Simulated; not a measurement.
# What r²SCAN and CCSD(T) cost for C4H9BGeSi

C4H9BGeSi (SMILES BC1=C[SiH]([GeH3])C=C1) has 16 atoms, and is taken here as neutral and with spin multiplicity 1. A run at the CCSD(T)/def2-SVP level (165 basis functions) finished in 2.6 min, on 2 threads of an Intel Xeon at 2.5 GHz (Skylake/Cascade Lake). Every run below took under five minutes.

Neighbour distances include: Ge–Si 2.41 Å, Si–C 1.87 to 1.89 Å, C–C 1.35 to 1.49 Å, B–C 1.55 Å. Single points, computed with an electronic-structure code. Each one ran with 2 threads of an Intel Xeon at 2.5 GHz (Skylake/Cascade Lake).
- MP2 (def2-TZVPP, 371 functions; 19 frozen orbitals): 59 s; energy −2546.82754 hartree, correlation energy −1.10661 hartree
- CCSD(T) (def2-SVP, 165 functions; 19 frozen orbitals): 2.6 min; energy −2546.19206 hartree, correlation energy −1.03382 hartree

No ratio is drawn from the two times, since the runs differ in settings.

Another geometry was used too. Neighbour distances include: Ge–Si 2.34 Å, Si–C 1.88 Å, C–C 1.34 to 1.47 Å, B–C 1.54 Å. Single point, run with an electronic-structure code. Settings: def2-SVP (165 functions); no search from other starts. r²SCAN-D4 took 8.4 s on 2 threads of an Intel Xeon at 2.5 GHz (Skylake/Cascade Lake). Result: energy −2548.49204 hartree, HOMO–LUMO gap 2.94 eV.

The CCSD(T)/def2-SVP run was launched with `dft run input.yaml --threads 2 --pin off --max-ram 5220MiB --events-out events.jsonl --progress --plain --runs-dir runs`.

Times are wall-clock times, each measured once on a shared host, where other jobs can slow it. The times of the program are those of a development build of December 2026. Unless noted, its times include a search for a lower state from other starts. Results belong to these settings; their convergence is not shown here.
